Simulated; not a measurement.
Timings for C3H8BNSi: PBE, CCSD(T) and more

C3H8BNSi (SMILES BC(C)([SiH3])C#N) has 14 atoms, and is taken here as neutral and with spin multiplicity 1. A run at the CCSD(T)/def2-TZVPP level (309 basis functions) took 16 min, on 4 threads of an Arm Neoverse V2.

Neighbour distances include: Si–C 1.95 Å, C–N 1.15 Å, C–C 1.44 to 1.54 Å, B–C 1.54 Å. Single points, run with an electronic-structure code. Each run used 4 threads of an Arm Neoverse V2.

Method     Basis                       Energy (hartree)  Correlation energy (hartree)  HOMO–LUMO gap (eV)  Dipole (D)  Wall time  Notes
PBE-D4     def2-TZVPP (309 functions)  −487.85083        –                             4.20                3.86        3.1 s      also forces
r²SCAN-D4  def2-TZVPP (309 functions)  −488.11920        –                             4.74                3.99        6.0 s      also forces
B3LYP-D4   def2-TZVPP (309 functions)  −488.32071        –                             5.94                3.96        6.5 s      also forces
PBE0-D4    def2-TZVPP (309 functions)  −487.90353        –                             6.35                –           3.7 s
ωB97X-V    def2-TZVPP (309 functions)  −488.16752        –                             10.80               –           9.5 s
B2PLYP     def2-TZVPP (309 functions)  −487.97085        –                             –                   –           7.5 s      10 frozen orbitals
MP2        def2-QZVPP (595 functions)  −487.37027        −0.96987                      –                   –           40 s       10 frozen orbitals
CCSD(T)    def2-TZVPP (309 functions)  −487.38796        −1.00510                      –                   –           16 min     10 frozen orbitals

On like hardware and at like settings, r²SCAN-D4/def2-TZVPP took about 1.9 times as long as PBE-D4/def2-TZVPP, and B3LYP-D4/def2-TZVPP about 2.1 times. No ratio to PBE-D4/def2-TZVPP is drawn for the other higher levels, since the runs differ in settings.

The CCSD(T)/def2-TZVPP run was launched with:
    dft run in.yaml --threads 4 --pin off --events-out ev --progress --plain --max-ram 10444MiB

Each time is the wall time of a single run on a shared host, where other jobs can slow it. The times of the program are those of a development build of December 2026. Unless noted, its times include a search for a lower state from other starts. The results hold for the settings shown, and need not be converged.
